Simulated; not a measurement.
# Hf3SiO8: results and run times by method

The system is a crystal of composition Hf3SiO8. A run at the HSE06 level (12 atoms, 4×4×4 k mesh) needed 89 s, on one NVIDIA H100 GPU and 2 threads of an AMD EPYC 7R13 (Zen 3). Every run below took under five minutes.

Cell: 12 atoms, space group P-43m, edges of 4.998, 4.998 and 4.999 Å, angles of 90°, 10.41 Å³ per atom. Single points with forces, stress and bands on a path, run with an electronic-structure code. Settings: no spin polarisation. Each run used one NVIDIA H100 GPU and 2 threads of an AMD EPYC 7R13 (Zen 3).
- PBE (plane waves to 420 eV with PAW; 6×6×6 mesh): 28 s; gap 4.31 eV, pressure 6.4 GPa, largest force 0.288 eV/Å
- r²SCAN (plane waves to 500 eV with PAW; 6×6×6 mesh): 17 s; gap 4.81 eV, pressure 0.0 GPa, largest force 0.000 eV/Å
- HSE06 (plane waves to 420 eV with PAW; 4×4×4 mesh): 89 s; gap 6.03 eV, pressure −0.3 GPa, largest force 0.030 eV/Å
- PBE0 (plane waves to 420 eV with PAW; 4×4×4 mesh): 81 s; gap 6.80 eV, pressure −0.3 GPa, largest force 0.039 eV/Å

No ratio to PBE is drawn for r²SCAN, HSE06 or PBE0, since the runs differ in settings.

Starting cell: 12 atoms, space group P1, edges of 5.219, 5.005 and 5.033 Å, angles of 90°, 10.96 Å³ per atom. Relaxations of cell and atoms, computed with an electronic-structure code. Settings: a 4×4×4 k mesh; no spin polarisation.
- PBE (plane waves to 420 eV with PAW (an earlier set)): 42 s on 8 threads of an Intel Xeon 6975P-C (Granite Rapids); relaxed volume 11.11 Å³/atom, gap 4.44 eV
- r²SCAN (plane waves to 500 eV with PAW (an earlier set)): 4.5 min on 8 threads of an Intel Xeon Platinum 8259CL (Cascade Lake); relaxed volume 10.41 Å³/atom, gap 4.81 eV

No cost ratio is given, since the runs differ in hardware and settings.

The r²SCAN (relaxation) run was launched with `dft run input.yaml --threads 8 --pin off --max-ram 20480MiB --backend cpu --events-out ev --progress --plain --runs-dir out`.

Times are wall-clock times, each measured once on a shared host, where other jobs can slow it. Other jobs may have used the GPU too. The times of the program are those of a development build of December 2026. Gaps are read on the k mesh, which can miss the band edges. Results belong to these settings; their convergence is not shown here.
